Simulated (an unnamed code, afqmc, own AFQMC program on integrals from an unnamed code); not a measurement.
# Timings for HfS: PBE, CCSDTQ and more

HfS has 2 atoms, and is taken here as neutral and with spin multiplicity 1. A run at the CCSDTQ/def2-SVP level (50 basis functions) needed 3.1 min in the unnamed code, on one NVIDIA H100 GPU and 1 thread of an AMD EPYC 7R13 (Zen 3).

Neighbour distances: Hf–S 2.16 Å. The geometry need not be a minimum. Single points, computed with the unnamed code. Settings: core potential.

| Method | Basis | Energy (hartree) | Correlation energy (hartree) | Wall time | Hardware | Notes |
| --- | --- | --- | --- | --- | --- | --- |
| PBE | def2-SVP (50 functions) | −445.89981 | – | 16 s | 1 thread, AMD EPYC 7R13 (Zen 3) | unrestricted |
| r²SCAN | def2-SVP (50 functions) | −446.03605 | – | 16 s | 1 thread, AMD EPYC 7R13 (Zen 3) | unrestricted |
| HF | def2-SVP (50 functions) | −444.84863 | – | 2.0 s | 1 thread, AMD EPYC 7R13 (Zen 3) | unrestricted |
| B3LYP | def2-SVP (50 functions) | −446.08161 | – | 7.0 s | 1 thread, AMD EPYC 7R13 (Zen 3) | unrestricted |
| PBE0 | def2-SVP (50 functions) | −445.89071 | – | 5.5 s | 1 thread, AMD EPYC 7R13 (Zen 3) | unrestricted |
| ωB97M-V | def2-SVP (50 functions) | −445.94582 | – | 14 s | 1 thread, AMD EPYC 7R13 (Zen 3) | unrestricted |
| B2PLYP | def2-SVP (50 functions) | −445.73513 | – | 6.5 s | 1 thread, AMD EPYC 7R13 (Zen 3) | 9 frozen orbitals; unrestricted |
| RPA@PBE | def2-SVP (50 functions) | −445.17473 | −0.35158 | 18 s | 1 thread, AMD EPYC 7R13 (Zen 3) | 9 frozen orbitals; unrestricted |
| MRCISD+Q(2,2) | def2-SVP (50 functions) | −445.07377 | – | 3.2 s | 1 thread, Arm Neoverse V1 | frozen core |
| CCSD(T) | def2-SVP (50 functions) | −445.07969 | −0.23106 | 13 s | 1 thread, AMD EPYC 7R13 (Zen 3) | 9 frozen orbitals; unrestricted |
| CCSD(T) | def2-TZVPP (98 functions) | −445.29396 | −0.29488 | 8.5 s | 1 × NVIDIA H100 + 2 threads, AMD EPYC 7R13 (Zen 3) | 9 frozen orbitals; unrestricted |
| CCSDT(Q) | def2-SVP (50 functions) | −445.08183 | −0.23320 | 26 s | 1 × NVIDIA H100 + 1 thread, AMD EPYC 7R13 (Zen 3) | 9 frozen orbitals; unrestricted |
| CCSDTQ | def2-SVP (50 functions) | −445.08148 | −0.23285 | 3.1 min | 1 × NVIDIA H100 + 1 thread, AMD EPYC 7R13 (Zen 3) | 9 frozen orbitals; unrestricted |

No ratio to PBE/def2-SVP is drawn for the higher levels, because of different hardware or settings or searches for a lower state. ⟨S²⟩ of the unrestricted determinant reaches 0.64, against 0.00 for a pure spin state. CCSDTQ/def2-SVP lies 1.79 millihartree below CCSD(T)/def2-SVP. The T1 diagnostic reaches 0.097, so coupled cluster is less dependable here than usual.

The geometry is the same as above. Single point, run with afqmc (an in-house AFQMC program). Settings: def2-SVP (50 functions); unrestricted; 10 correlated electrons; integrals made beforehand. AFQMC/HF (phaseless, with the HF trial state; statistical error 1.20 millihartree) result: energy −445.08478 hartree.

Another geometry was used too. Neighbour distances: Hf–S 1.70 Å. The geometry need not be a minimum. Single points, computed with the unnamed code. Settings: core potential. Hardware for each run: 1 thread of an Arm Neoverse V1.

| Method | Basis | Energy (hartree) | Correlation energy (hartree) | Wall time | Notes |
| --- | --- | --- | --- | --- | --- |
| PBE | def2-SVP (50 functions) | −445.65844 | – | 4.5 s | unrestricted |
| MP2 | def2-mTZVP (58 functions) | −444.91573 | −0.20695 | 0.87 s | 9 frozen orbitals |

No cost ratio is given, since the runs differ in settings.

The CCSDTQ/def2-SVP run was launched with `dft run in.yaml --threads 1 --pin off --events-out ev --progress --plain --max-ram 24576MiB --backend cuda --devices 0, --max-vram 18GiB`.

Times are wall-clock times, each measured once on a shared host, where other jobs can slow it. Other jobs may have used the GPU too. The times of the unnamed code are those of a development build of December 2026. Unless noted, its times include a search for a lower state from other starts. The results hold for the settings shown, and need not be converged.
